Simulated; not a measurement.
# Timings for C5H4OSe: r²SCAN, CCSD(T) and more

C5H4OSe (SMILES O=c1cc[se]cc1) has 11 atoms, and is taken here as neutral and with spin multiplicity 1. A run at the CCSD(T)/def2-SVP level (136 basis functions) took 32 s, on 4 threads of an Arm Neoverse V1.

Neighbour distances: C–Se 1.86 Å, C–O 1.22 Å, C–C 1.35 to 1.47 Å, C–H 1.09 Å. Single points, computed with an electronic-structure code. Each one ran with 4 threads of an Arm Neoverse V1.

| Method | Basis | Energy (hartree) | Correlation energy (hartree) | Wall time | Notes |
| --- | --- | --- | --- | --- | --- |
| MP2 | def2-TZVPP (290 functions) | −2667.71673 | −1.27804 | 9.9 s | 15 frozen orbitals |
| CCSD(T) | def2-SVP (136 functions) | −2666.96394 | −1.12969 | 32 s | 15 frozen orbitals |

No cost ratio is given, since the runs differ in settings.

Another geometry was used too. Neighbour distances: C–Se 1.86 Å, C–O 1.22 Å, C–C 1.34 to 1.46 Å, C–H 1.08 Å. Single point, run with an electronic-structure code. Settings: def2-SVP (136 functions); no search from other starts. r²SCAN-D4 took 2.5 s on 4 threads of an Arm Neoverse V1. Result: energy −2669.04091 hartree.

The CCSD(T)/def2-SVP run was launched with `dft run input.yaml --threads 4 --pin off --max-ram 7830MiB --events-out events.jsonl --progress --plain --runs-dir runs`.

Each time is the wall time of a single run on a shared host, where other jobs can slow it. The times of the program are those of a development build of December 2026. Unless noted, its times include a search for a lower state from other starts. The results hold for the settings shown, and need not be converged.
